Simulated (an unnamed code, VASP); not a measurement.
# The cost of calculations on In4Ga2As6

The system is an interface cell of composition In4Ga2As6. A run at the HSE06 level (12 atoms, 4×4×1 k mesh) took 7.8 s in the unnamed code, on one NVIDIA GB200 GPU and 8 threads of an Arm Neoverse V2.

Cell: 12 atoms, edges of 4.002, 4.002 and 21.246 Å, angles of 90°, 90° and 120°. Single point with forces, populations and analysis of states, run with the unnamed code. Settings: plane waves to 420 eV with PAW; a 4×4×1 k mesh; no spin polarisation. HSE06 took 7.8 s on one NVIDIA GB200 GPU and 8 threads of an Arm Neoverse V2. Result: gap 0.40 eV, largest force 0.055 eV/Å.

Another structure of this composition: 12 atoms, edges of 4.002, 4.002 and 21.334 Å, angles of 90°, 90° and 120°. Single point with forces, stress and fields on a grid, computed with VASP 6.6.1. Settings: plane waves to 400 eV with PAW (As, Ga_d, In_d); a 6×6×2 k mesh; no spin polarisation; PBEsol with 1 MPI rank on an AMD EPYC (Zen 5). Result: no gap, largest force 1.798 eV/Å.

The forces show that the atoms are well away from equilibrium.

The HSE06 run was launched with `dft run in.yaml --threads 8 --pin off --max-ram 118750MiB --runs-dir r --events-out ev --progress --plain --backend cuda --devices 0, --max-vram 170GiB`.

Times are wall-clock times, each measured once on a host shared with other jobs, which makes it rough. Other jobs may have used the GPU too. The times of the unnamed code are those of a development build of December 2026. Gaps lie between the cell's highest filled and lowest empty level on the k mesh. Results belong to these settings; their convergence is not shown here.
